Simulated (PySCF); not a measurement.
# PbSi4H12 at 4 levels of theory: results, times and hardware

PbSi4H12 has 17 atoms, and is taken here as neutral and with spin multiplicity 1. A run at the CAM-B3LYP level (158 basis functions) finished in 12 s in PySCF, on 4 threads of an Arm Neoverse V2, building on an earlier run. Every run below took under a minute.

Neighbour distances: Pb–Si 2.66 Å, Si–H 1.49 Å. Single points with forces, computed with PySCF 2.14.0. Settings: Pb def2-SVP with ECP60, Si def2-SVP, H def2-SVP (158 functions); density fitting; started from an earlier run. Each one ran with 4 threads of an Arm Neoverse V2.
- M06-L: 16 s; energy −1357.78312 hartree, HOMO–LUMO gap 4.88 eV, dipole 0.02 D
- r²SCAN: 14 s; energy −1357.64079 hartree, HOMO–LUMO gap 4.92 eV, dipole 0.02 D
- CAM-B3LYP: 12 s; energy −1357.62722 hartree, HOMO–LUMO gap 8.30 eV, dipole 0.02 D
- ωB97X: 14 s; energy −1357.67398 hartree, HOMO–LUMO gap 10.13 eV, dipole 0.02 D

No ratio to M06-L is drawn for CAM-B3LYP or ωB97X, because of a start from an earlier run.

The CAM-B3LYP run was launched with `OMP_NUM_THREADS=4 python run.py`.

Each time is the wall time of a single run on a host shared with other jobs, which makes it rough. The results hold for the settings shown, and need not be converged.
